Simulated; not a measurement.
# What PBE and HSE06 cost for SnBr2

The system is a crystal of composition SnBr2. A run at the HSE06 level (6 atoms, 2×2×4 k mesh) needed 59 s, on 4 threads of an Intel Xeon Platinum 8488C (Sapphire Rapids).

Cell: 6 atoms, space group P4_2/mnm, edges of 6.998, 6.998 and 4.384 Å, angles of 90°, 35.78 Å³ per atom. Single points with forces, stress and bands on a path, run with an electronic-structure code. Settings: no spin polarisation. Each one ran with 4 threads of an Intel Xeon Platinum 8488C (Sapphire Rapids).

| Method | Basis | k mesh | Gap (eV) | Pressure (GPa) | Largest force (eV/Å) | Wall time | Notes |
| --- | --- | --- | --- | --- | --- | --- | --- |
| PBE | PAW, 420 eV | 4×4×6 | 1.48 | 1.5 | 0.008 | 6.5 s | also fields on a grid |
| r²SCAN | PAW, 500 eV | 4×4×6 | 1.73 | 0.7 | 0.003 | 7.7 s |  |
| HF | PAW, 420 eV | 2×2×4 | 7.13 | 4.8 | 0.039 | 1.7 min |  |
| HSE06 | PAW, 420 eV | 2×2×4 | 2.11 | 1.0 | 0.043 | 59 s |  |
| PBE0 | PAW, 420 eV | 2×2×4 | 2.76 | 1.0 | 0.045 | 54 s |  |

With matching settings and hardware, PBE0 took about 0.54 times as long as HF. A ratio under one can come from fewer iterations or a quieter host.

Starting cell: 6 atoms, space group P4_2/mnm, edges of 7.019, 7.019 and 4.406 Å, angles of 90°, 36.18 Å³ per atom. Relaxations of cell and atoms, computed with an electronic-structure code. Settings: a 4×4×6 k mesh; no spin polarisation. Each one ran with 4 threads of an Intel Xeon Platinum 8488C (Sapphire Rapids).

| Method | Basis | Relaxed volume (Å³/atom) | Gap (eV) | Wall time |
| --- | --- | --- | --- | --- |
| PBE-D4 | PAW, 420 eV | 36.09 | 1.51 | 7.2 s |
| r²SCAN+rVV10 | PAW, 500 eV | 35.78 | 1.70 | 28 s |

No ratio is drawn from the two times, since the runs differ in settings.

The HSE06 run was launched with `dft run input.yaml --threads 4 --pin off --max-ram 5529MiB --backend cpu --events-out ev --progress --plain --runs-dir out`.

Times are wall-clock times, each measured once on a host shared with other jobs, which makes it rough. The times of the program are those of a development build of December 2026. Gaps are read on the k mesh, which can miss the band edges. Results belong to these settings; their convergence is not shown here.
